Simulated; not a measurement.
Si2H6O: results and run times by method

Si2H6O (SMILES [H][O+]=[Si-][H].[SiH4]) has 9 atoms, and is taken here as neutral and with spin multiplicity 1. A geometry optimisation at the B3LYP/6-31G* level (65 basis functions) finished in 35 s, on 1 thread of an Arm Neoverse V1.

Neighbour distances: Si–O 1.62 Å, Si–H 1.46 to 1.50 Å, O–H 0.96 Å. No bond of normal length joins SiH2O and SiH4, which come within 2.77 Å. Single points, computed with an electronic-structure code. Each run used 1 thread of an AMD EPYC (Zen 3).

Method     Basis                    Energy (hartree)  Wall time  Notes
r²SCAN-D4  def2-SVP (80 functions)  −657.42531        4.5 s      no search from other starts
HF         STO-3G (29 functions)    −648.46126        0.65 s

No cost ratio is given, since the runs differ in settings.

Neighbour distances at the start: Si–O 1.68 Å, Si–H 1.47 to 1.53 Å, O–H 0.97 Å. No bond of normal length joins SiH2O and SiH4, which come within 2.66 Å. Geometry optimisation, run with an electronic-structure code. Settings: 6-31G* (65 functions). B3LYP took 35 s on 1 thread of an Arm Neoverse V1. Result: energy −657.78198 hartree, dipole 1.24 D.

The B3LYP/6-31G* run was launched with:
    dft run input.yaml --threads 1 --pin off --max-ram 2048MiB --backend cpu --events-out ev --progress --plain --runs-dir out

Each time is the wall time of a single run on a host shared with other jobs, which makes it rough. The times of the program are those of a development build of December 2026. Unless noted, its times include a search for a lower state from other starts. Results belong to these settings; their convergence is not shown here.
